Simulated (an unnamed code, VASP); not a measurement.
# How long does r²SCAN take for CrGaO3?

The system is a crystal of composition CrGaO3. A run at the r²SCAN level (5 atoms, 9×9×9 k mesh) took 74 s in VASP, with 1 MPI rank on an Intel Xeon 6975P-C (Granite Rapids).

Cell: 5 atoms, space group Pm-3m, edges of 3.569 Å, angles of 90°, 9.09 Å³ per atom. Single point with populations, computed with VASP 6.6.1. Settings: plane waves to 520 eV with PAW (Cr_pv, Ga_d, O); a 9×9×9 k mesh; no spin polarisation. r²SCAN took 74 s with 1 MPI rank on an Intel Xeon 6975P-C (Granite Rapids). Result: no gap, pressure 32.6 GPa.

The time of r²SCAN includes a first step with PBE, which took 20 s.

Another cell: 5 atoms, space group Pm-3m, edges of 3.617 Å, angles of 90°, 9.46 Å³ per atom. Single point with forces, stress and fields on a grid, computed with the unnamed code. Settings: plane waves to 420 eV with PAW; a 5×5×5 k mesh; no spin polarisation; PBE. Result: no gap, pressure 24.6 GPa.

Each step of the r²SCAN run was launched with `mpirun -np 1 vasp_std > vasp.out`.

Each time is the wall time of a single run on a host shared with other jobs, which makes it rough. Results belong to these settings; their convergence is not shown here.
